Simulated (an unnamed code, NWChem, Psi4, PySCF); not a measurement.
# The cost of calculations on C2H6O

C2H6O has 9 atoms, and is taken here as neutral and with spin multiplicity 1. A run at the CCSD(T)/cc-pVQZ level (345 basis functions) finished in 20 s in the unnamed code, on one NVIDIA H100 GPU and 2 threads of an AMD EPYC 7R13 (Zen 3).

Neighbour distances: C–O 1.43 Å, C–C 1.51 Å, O–H 0.97 Å, C–H 1.09 to 1.10 Å. Single points, computed with the unnamed code.

| Method | Basis | Energy (hartree) | Correlation energy (hartree) | HOMO–LUMO gap (eV) | Wall time | Hardware | Notes |
| --- | --- | --- | --- | --- | --- | --- | --- |
| LDA | cc-pVQZ (345 functions) | −153.80382 | – | – | 6.5 s | 1 × NVIDIA H100 + 2 threads, AMD EPYC 7R13 (Zen 3) |  |
| PBE | cc-pVQZ (345 functions) | −154.91564 | – | 6.12 | 3.1 s | 1 × NVIDIA H100 + 2 threads, AMD EPYC 7R13 (Zen 3) |  |
| B97M-V | cc-pVQZ (345 functions) | −155.08814 | – | – | 4.2 s | 1 × NVIDIA H100 + 2 threads, AMD EPYC 7R13 (Zen 3) |  |
| r²SCAN | cc-pVQZ (345 functions) | −155.02050 | – | – | 3.6 s | 1 × NVIDIA H100 + 2 threads, AMD EPYC 7R13 (Zen 3) |  |
| HF | cc-pVQZ (345 functions) | −154.15340 | – | – | 9.0 s | 1 thread, AMD EPYC 7R13 (Zen 3) | unrestricted |
| B3LYP | cc-pVQZ (345 functions) | −155.12001 | – | – | 3.9 s | 1 × NVIDIA H100 + 2 threads, AMD EPYC 7R13 (Zen 3) |  |
| PBE0 | cc-pVQZ (345 functions) | −154.93014 | – | 8.59 | 4.9 s | 1 × NVIDIA H100 + 2 threads, AMD EPYC 7R13 (Zen 3) |  |
| ωB97M-V | cc-pVQZ (345 functions) | −155.03419 | – | 12.25 | 4.1 s | 1 × NVIDIA H100 + 2 threads, AMD EPYC 7R13 (Zen 3) |  |
| B2PLYP | cc-pVQZ (345 functions) | −154.99537 | – | – | 5.5 s | 1 × NVIDIA H100 + 2 threads, AMD EPYC 7R13 (Zen 3) | 3 frozen orbitals |
| RPA@PBE | cc-pVQZ (345 functions) | −155.18491 | −1.06302 | – | 10 s | 1 × NVIDIA H100 + 2 threads, AMD EPYC 7R13 (Zen 3) | 3 frozen orbitals |
| SC-NEVPT2(8,8) | STO-3G (21 functions) | −152.28982 | – | – | 9.0 s | 1 thread, AMD EPYC 7R13 (Zen 3) | frozen core |
| CCSD(T) | cc-pVQZ (345 functions) | −154.84477 | −0.69137 | – | 20 s | 1 × NVIDIA H100 + 2 threads, AMD EPYC 7R13 (Zen 3) | 3 frozen orbitals |
| BCCD(T) | cc-pVQZ (345 functions) | −154.84490 | −0.69150 | – | 6.5 s | 1 × NVIDIA H100 + 2 threads, AMD EPYC 7R13 (Zen 3) | 3 frozen orbitals |
| CCSDT(Q) | cc-pVDZ (72 functions) | −154.62488 | −0.53329 | – | 7.0 s | 1 × NVIDIA H100 + 2 threads, AMD EPYC 7R13 (Zen 3) | 3 frozen orbitals |
| CCSDTQ | STO-3G (21 functions) | −152.31738 | −0.18659 | – | 30 s | 1 thread, AMD EPYC 7R13 (Zen 3) | 3 frozen orbitals |

On like hardware and at like settings, CCSDTQ/STO-3G took about 3.3 times as long as SC-NEVPT2(8,8)/STO-3G. No ratio to SC-NEVPT2(8,8)/STO-3G is drawn for CCSD(T)/cc-pVQZ, BCCD(T)/cc-pVQZ or CCSDT(Q)/cc-pVDZ, since the runs differ in hardware and settings.

Another geometry was used too. Neighbour distances: C–O 1.41 Å, C–C 1.51 Å, O–H 0.96 Å, C–H 1.09 to 1.10 Å. Single points, run with Psi4 1.11. Settings: cc-pVDZ (72 functions).

| Method | Energy (hartree) | Correlation energy (hartree) | HOMO–LUMO gap (eV) | Dipole (D) | Hardware | Notes |
| --- | --- | --- | --- | --- | --- | --- |
| PBE | −154.84133 | – | 6.63 | 1.42 | 1 thread, Intel Xeon at 2.5 GHz (Skylake/Cascade Lake) |  |
| r²SCAN | −154.95162 | – | 7.81 | 1.51 | 1 thread, Intel Xeon at 2.5 GHz (Skylake/Cascade Lake) | also forces |
| HF | −154.09234 | – | 16.74 | 1.75 | 1 thread, Intel Xeon Platinum 8223CL (Skylake/Cascade Lake) | also forces |
| HSE06 | −154.87558 | – | 8.54 | 1.54 | 1 thread, Intel Xeon Platinum 8223CL (Skylake/Cascade Lake) | also forces |
| B2PLYP | −154.87654 | – | – | – | 1 thread, Intel Xeon Platinum 8223CL (Skylake/Cascade Lake) | 3 frozen orbitals; density fitting for correlation |
| MP2 | −154.57314 | −0.48080 | – | – | 1 thread, Intel Xeon Platinum 8223CL (Skylake/Cascade Lake) | 3 frozen orbitals |
| MP3 | −154.60413 | −0.51179 | – | – | 1 thread, Intel Xeon Platinum 8559C (Emerald Rapids) | 3 frozen orbitals |
| CCSD | −154.61088 | −0.51854 | – | – | 1 thread, Intel Xeon Platinum 8223CL (Skylake/Cascade Lake) | 3 frozen orbitals |

MP2 gives 93 % of the correlation energy of CCSD.

Another geometry was used too. Neighbour distances: C–O 1.40 Å, C–C 1.52 Å, O–H 0.96 Å, C–H 1.10 to 1.11 Å. NMR calculations, run with PySCF 2.14.0 (with in-house routines). Settings: pcSseg-2 (192 functions); density fitting. Each run used 1 thread of an Intel Xeon Platinum 8375C (Ice Lake).

| Method | Mean C shielding (ppm) | Mean H shielding (ppm) | HOMO–LUMO gap (eV) |
| --- | --- | --- | --- |
| PBE | 134.9 | 29.41 | 6.01 |
| PBE0 | 141.4 | 29.52 | 8.41 |

Neighbour distances: C–O 1.41 Å, C–C 1.51 Å, O–H 0.96 Å, C–H 1.09 to 1.10 Å. Single points, run with NWChem 7.3.0. Settings: cc-pVDZ (72 functions).

| Method | Energy (hartree) | Correlation energy (hartree) | HOMO–LUMO gap (eV) | Dipole (D) | Hardware | Notes |
| --- | --- | --- | --- | --- | --- | --- |
| PBE | −154.84133 | – | 6.63 | 1.42 | 1 thread, Intel Xeon Platinum 8259CL (Cascade Lake) | also forces |
| r²SCAN | −154.95161 | – | 7.81 | 1.51 | 1 thread, Intel Xeon Platinum 8488C (Sapphire Rapids) | also forces |
| HF | −154.09234 | – | 16.74 | 1.75 | 1 thread, Intel Xeon Platinum 8259CL (Cascade Lake) | also forces |
| M06-2X | −154.96816 | – | – | – | 1 thread, Intel Xeon Platinum 8259CL (Cascade Lake) | also forces |
| B2PLYP | −154.87656 | – | – | – | 1 thread, Intel Xeon Platinum 8259CL (Cascade Lake) | 3 frozen orbitals |
| MP2 | −154.57314 | −0.48080 | – | – | 1 thread, Intel Xeon Platinum 8259CL (Cascade Lake) | 3 frozen orbitals; also forces |
| MP3 | −154.60413 | −0.51179 | – | – | 1 thread, Intel Xeon Platinum 8259CL (Cascade Lake) | 3 frozen orbitals |
| CCSD(T) | −154.62346 | −0.53112 | – | – | 1 thread, Intel Xeon Platinum 8259CL (Cascade Lake) | 3 frozen orbitals |

MP2 gives 91 % of the correlation energy of CCSD(T).

The CCSD(T)/cc-pVQZ run was launched with `dft run in.yaml --threads 2 --pin off --events-out ev --progress --plain --max-ram 24576MiB --backend cuda --devices 0, --max-vram 18GiB`.

Times are wall-clock times, each measured once on a shared host, where other jobs can slow it. Other jobs may have used the GPU too. The unnamed code was a development build of December 2026, and later builds may differ in speed. Unless noted, its times include a search for a lower state from other starts. Results belong to these settings; their convergence is not shown here.
